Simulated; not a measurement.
C2H8SSeSi: results and run times by method

C2H8SSeSi (SMILES C[Se]CS[SiH3]) has 13 atoms, and is taken here as neutral and with spin multiplicity 1. A run at the r²SCAN-D4/def2-SVP level (136 basis functions) needed 2.1 s, on 4 threads of an Arm Neoverse V1. Every run below took under ten seconds.

Neighbour distances include: C–Se 1.95 to 1.97 Å, Si–S 2.15 Å, C–S 1.81 Å, Si–H 1.45 to 1.46 Å. Single points, run with an electronic-structure code. Hardware for each run: 4 threads of an Arm Neoverse V1.

Method     Basis                     Energy (hartree)  Wall time  Notes
r²SCAN-D4  def2-SVP (136 functions)  −3169.59275       2.1 s      no search from other starts
HF         STO-3G (54 functions)     −3131.83087       0.24 s

No cost ratio is given, since the runs differ in settings.

The r²SCAN-D4/def2-SVP run was launched with:
    dft run input.yaml --threads 4 --pin off --max-ram 7830MiB --events-out events.jsonl --progress --plain --runs-dir runs

Each time is the wall time of a single run on a shared host, where other jobs can slow it. The times of the program are those of a development build of December 2026. Unless noted, its times include a search for a lower state from other starts. Results belong to these settings; their convergence is not shown here.
